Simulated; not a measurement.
# AlGeSiH4 at 2 levels of theory: results, times and hardware

AlGeSiH4 (SMILES [AlH][Ge][SiH3]) has 7 atoms, and is taken here as neutral and with spin multiplicity 2. A run at the r²SCAN-D4/def2-SVP level (88 basis functions) finished in 4.2 s, on 2 threads of an Arm Neoverse V2.

Neighbour distances: Ge–Si 2.42 Å, Al–Ge 2.35 Å, Si–H 1.47 to 1.48 Å, Al–H 1.62 Å. Single points, run with an electronic-structure code. Settings: unrestricted. Each one ran with 2 threads of an Arm Neoverse V2.

| Method | Basis | Energy (hartree) | Wall time | Notes |
| --- | --- | --- | --- | --- |
| r²SCAN-D4 | def2-SVP (88 functions) | −2610.78610 | 4.2 s | no search from other starts |
| HF | STO-3G (40 functions) | −2578.59893 | 0.38 s |  |

No cost ratio is given, since the runs differ in settings.

The r²SCAN-D4/def2-SVP run was launched with `dft run input.yaml --threads 2 --pin off --max-ram 4350MiB --events-out events.jsonl --progress --plain --runs-dir runs`.

Each time is the wall time of a single run on a shared host, where other jobs can slow it. The times of the program are those of a development build of December 2026. Unless noted, its times include a search for a lower state from other starts. The results hold for the settings shown, and need not be converged.
